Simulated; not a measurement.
Timings for C10H22S: ωB97X-V and PBE0

C10H22S has 33 atoms, and is taken here with a charge of +1 and with spin multiplicity 2. A run at the PBE0-D4/def2-SVPD level (403 basis functions) needed 9.5 s, on one NVIDIA H100 GPU and 11 threads of an AMD EPYC 7R13 (Zen 3). Every run below took under ten seconds.

Neighbour distances: C–S 1.81 to 1.82 Å, C–C 1.52 Å, C–H 1.09 to 1.10 Å. Single point with forces, run with an electronic-structure code. Settings: def2-SVPD (403 functions); unrestricted. PBE0-D4 took 9.5 s on one NVIDIA H100 GPU and 11 threads of an AMD EPYC 7R13 (Zen 3). Result: energy −791.24044 hartree.

Another geometry was used too. Neighbour distances: C–S 1.74 Å, C–C 1.46 Å, C–H 1.05 Å. The geometry need not be a minimum. Single point, run with an electronic-structure code. Settings: aug-cc-pVDZ (455 functions); unrestricted. ωB97X-V took 8.0 s on one NVIDIA H100 GPU and 11 threads of an AMD EPYC 7R13 (Zen 3). Result: energy −792.02844 hartree.

The PBE0-D4/def2-SVPD run was launched with:
    dft run in.yaml --threads 11 --pin off --events-out ev --progress --plain --max-ram 174080MiB --backend cuda --devices 0, --max-vram 75GiB

Times are wall-clock times, each measured once on a host shared with other jobs, which makes it rough. The times of the program are those of a development build of December 2026. Unless noted, its times include a search for a lower state from other starts. The results hold for the settings shown, and need not be converged.
